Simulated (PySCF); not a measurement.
How long does CAM-B3LYP take for C5H7BiS2?

C5H7BiS2 has 15 atoms, and is taken here as neutral and with spin multiplicity 1. A run at the CAM-B3LYP level (167 basis functions) needed 15 s in PySCF, on 4 threads of an Arm Neoverse V1, building on an earlier run. Every run below took under a minute.

Neighbour distances include: Bi–S 2.56 to 2.57 Å, C–Bi 2.41 to 2.79 Å, C–C 1.39 to 1.45 Å, S–H 1.35 Å. Single points with forces, run with PySCF 2.14.0. Settings: Bi def2-SVP with ECP60, C def2-SVP, H def2-SVP, S def2-SVP (167 functions); density fitting; started from an earlier run. Each one ran with 4 threads of an Arm Neoverse V1.

Method     Energy (hartree)  HOMO–LUMO gap (eV)  Dipole (D)  Wall time
M06-L      −1205.50635       3.68                3.00        17 s
CAM-B3LYP  −1205.25034       7.12                2.69        15 s

No cost ratio is given, because of a start from an earlier run.

The CAM-B3LYP run was launched with:
    OMP_NUM_THREADS=4 python run.py

Each time is the wall time of a single run on a shared host, where other jobs can slow it. The results hold for the settings shown, and need not be converged.
